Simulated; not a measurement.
The cost of calculations on C4H3N3S

C4H3N3S (SMILES c1[nH]sc2cnnc1-2) has 11 atoms, and is taken here as neutral and with spin multiplicity 1. A run at the CCSD(T)/def2-SVP level (131 basis functions) took 40 s, on 2 threads of an Arm Neoverse V1. Every run below took under a minute.

Neighbour distances include: N–S 1.74 Å, C–S 1.73 Å, N–N 1.32 Å, C–N 1.35 to 1.38 Å. Single points, computed with an electronic-structure code. Each run used 2 threads of an Arm Neoverse V1.

Method   Basis                       Energy (hartree)  Correlation energy (hartree)  Wall time  Notes
MP2      def2-TZVPP (301 functions)  −715.51050        −1.40365                      16 s       12 frozen orbitals
CCSD(T)  def2-SVP (131 functions)    −714.82187        −1.21998                      40 s       12 frozen orbitals

No ratio is drawn from the two times, since the runs differ in settings.

Another geometry was used too. Neighbour distances include: N–S 1.71 Å, C–S 1.71 Å, N–N 1.29 Å, C–N 1.34 to 1.36 Å. Single point, computed with an electronic-structure code. Settings: def2-SVP (131 functions); no search from other starts. r²SCAN-D4 took 3.3 s on 2 threads of an Arm Neoverse V1. Result: energy −716.03357 hartree, HOMO–LUMO gap 2.43 eV.

The CCSD(T)/def2-SVP run was launched with:
    dft run input.yaml --threads 2 --pin off --max-ram 5220MiB --events-out events.jsonl --progress --plain --runs-dir runs

Times are wall-clock times, each measured once on a shared host, where other jobs can slow it. The program was a development build of December 2026, and later builds may differ in speed. Unless noted, its times include a search for a lower state from other starts. The results hold for the settings shown, and need not be converged.
